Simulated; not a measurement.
# InSi15O32: results and run times by method

The system is a supercell of composition InSi15O32. A run at the r²SCAN level (48 atoms, 3×3×3 k mesh) needed 6.5 min, on 4 threads of an Intel Xeon Platinum 8488C (Sapphire Rapids). Every run below took under ten minutes.

Starting cell: 48 atoms, edges of 9.496, 9.496 and 10.058 Å, angles of 118.2°, 118.2° and 90°, 14.07 Å³ per atom. Relaxation of the atoms, computed with an electronic-structure code. Further output: populations. Settings: plane waves to 420 eV with PAW; a 2×2×2 k mesh; spin-polarised. PBE took 6.0 min on 4 threads of an Arm Neoverse V1. Result: gap 0.03 eV, net moment 1.00 μB.

Another structure of this composition: 48 atoms, edges of 9.906 Å, angles of 119.6°, 119.6° and 90.7°, 14.40 Å³ per atom. Single point with forces, stress, populations and field gradients, run with an electronic-structure code. Settings: plane waves to 500 eV with PAW; a 3×3×3 k mesh; spin-polarised. r²SCAN took 6.5 min on 4 threads of an Intel Xeon Platinum 8488C (Sapphire Rapids). Result: gap 0.03 eV, pressure −3.0 GPa, largest force 0.444 eV/Å, net moment 1.00 μB.

The r²SCAN run was launched with `dft run input.yaml --threads 4 --pin off --max-ram 10240MiB --backend cpu --events-out ev --progress --plain --runs-dir out`.

Times are wall-clock times, each measured once on a shared host, where other jobs can slow it. The times of the program are those of a development build of December 2026. With spin, its times can include a search for a lower state. Gaps lie between the cell's highest filled and lowest empty level on the k mesh. The results hold for the settings shown, and need not be converged.
